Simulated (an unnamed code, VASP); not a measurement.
# Ag26: results and run times by method

The system is a supercell of composition Ag26. A relaxation of the atoms at the r²SCAN level (26 atoms, 4×4×4 k mesh) needed 92 s in the unnamed code, on 8 threads of an AMD EPYC 7R43 (Zen 3).

Starting cell: 26 atoms, edges of 8.707 Å, angles of 60°, 17.95 Å³ per atom. Relaxation of the atoms, computed with the unnamed code. Further output: fields on a grid. Settings: plane waves to 500 eV with PAW; a 4×4×4 k mesh; no spin polarisation. r²SCAN took 92 s on 8 threads of an AMD EPYC 7R43 (Zen 3). Result: no gap.

Another structure of this composition, at the start: 26 atoms, edges of 8.489 Å, angles of 60°, 16.64 Å³ per atom. Relaxation of the atoms, computed with VASP 6.6.1. Settings: plane waves to 520 eV with PAW (Ag); a 4×4×4 k mesh; no spin polarisation; LDA. Result: no gap.

The r²SCAN run was launched with `dft run input.yaml --threads 8 --pin off --max-ram 20480MiB --backend cpu --events-out ev --progress --plain --runs-dir out`.

Each time is the wall time of a single run on a shared host, where other jobs can slow it. The times of the unnamed code are those of a development build of December 2026. Results belong to these settings; their convergence is not shown here.
